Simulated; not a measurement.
# Ge6Bi at 5 levels of theory: results, times and hardware

Ge6Bi has 7 atoms, and is taken here with a charge of +1 and with spin multiplicity 1. A run at the RPA@PBE/def2-SVP level (218 basis functions) needed 17 s, on 4 threads of an Arm Neoverse V1, building on an earlier run. Every run below took under a minute.

Neighbour distances: Ge–Bi 2.86 to 2.89 Å, Ge–Ge 2.63 to 2.84 Å. Single points, computed with an electronic-structure code. Settings: no search from other starts; core potential; started from an earlier run. Each one ran with 4 threads of an Arm Neoverse V1.

| Method | Basis | Energy (hartree) | Correlation energy (hartree) | HOMO–LUMO gap (eV) | Wall time | Notes |
| --- | --- | --- | --- | --- | --- | --- |
| PBE-D4 | def2-SVP (218 functions) | −12673.25864 | – | 1.78 | 6.0 s |  |
| r²SCAN-D4 | def2-TZVP (338 functions) | −12676.68285 | – | 1.96 | 26 s |  |
| PBE0-D4 | def2-SVP (218 functions) | −12673.51342 | – | 3.12 | 15 s |  |
| MP2 | def2-SVP (218 functions) | −12665.53951 | −1.49448 | – | 17 s | 58 frozen orbitals |
| RPA@PBE | def2-SVP (218 functions) | −12665.93456 | −2.00208 | – | 17 s | 58 frozen orbitals |

No ratio to PBE-D4/def2-SVP is drawn for the higher levels, because of different settings or a start from an earlier run.

The RPA@PBE/def2-SVP run was launched with `dft run in.yaml --threads 4 --pin off --events-out ev --progress --plain --max-ram 4787MiB`.

Each time is the wall time of a single run on a shared host, where other jobs can slow it. The times of the program are those of a development build of December 2026. The results hold for the settings shown, and need not be converged.
